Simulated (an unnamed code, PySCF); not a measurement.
C5H8N2 at 5 levels of theory: results, times and hardware

C5H8N2 (SMILES Cc1cn(C)cn1) has 15 atoms, and is taken here as neutral and with spin multiplicity 1. A run at the CCSD(T)/def2-SVP level (138 basis functions) needed 19 s in the unnamed code, on 2 threads of an AMD EPYC 9R45 (Zen 5).

Neighbour distances: C–N 1.30 to 1.43 Å, C–C 1.37 to 1.49 Å, C–H 1.07 to 1.09 Å. TDDFT calculations with polarisability, computed with PySCF 2.14.0 (with in-house routines). Settings: def2-SVPD (204 functions); density fitting. Each run used 1 thread of an Arm Neoverse V2.

Method  Lowest singlet excitation (eV)  HOMO–LUMO gap (eV)  Notes
BLYP    5.05                            4.93                1 singlet and 2 triplets
PBE0    5.86                            6.90                6 singlets and 2 triplets

Another geometry was used too. Neighbour distances: C–N 1.31 to 1.45 Å, C–C 1.38 to 1.50 Å, C–H 1.09 to 1.10 Å. Single points, computed with the unnamed code. Hardware for each run: 2 threads of an AMD EPYC 9R45 (Zen 5).

Method   Basis                       Energy (hartree)  Correlation energy (hartree)  Wall time  Notes
MP2      def2-TZVPP (329 functions)  −304.22744        −1.22907                      7.5 s      7 frozen orbitals
CCSD(T)  def2-SVP (138 functions)    −303.76031        −1.09601                      19 s       7 frozen orbitals

No cost ratio is given, since the runs differ in settings.

Another geometry was used too. Neighbour distances: C–N 1.30 to 1.44 Å, C–C 1.37 to 1.49 Å, C–H 1.07 to 1.09 Å. Single point, run with the unnamed code. Settings: def2-SVP (138 functions); no search from other starts. r²SCAN-D4 took 1.4 s on 2 threads of an AMD EPYC 9R45 (Zen 5). Result: energy −304.44706 hartree, HOMO–LUMO gap 5.45 eV.

The CCSD(T)/def2-SVP run was launched with:
    dft run input.yaml --threads 2 --pin off --max-ram 5220MiB --events-out events.jsonl --progress --plain --runs-dir runs

Times are wall-clock times, each measured once on a shared host, where other jobs can slow it. The unnamed code was a development build of December 2026, and later builds may differ in speed. Unless noted, its times include a search for a lower state from other starts. Results belong to these settings; their convergence is not shown here.
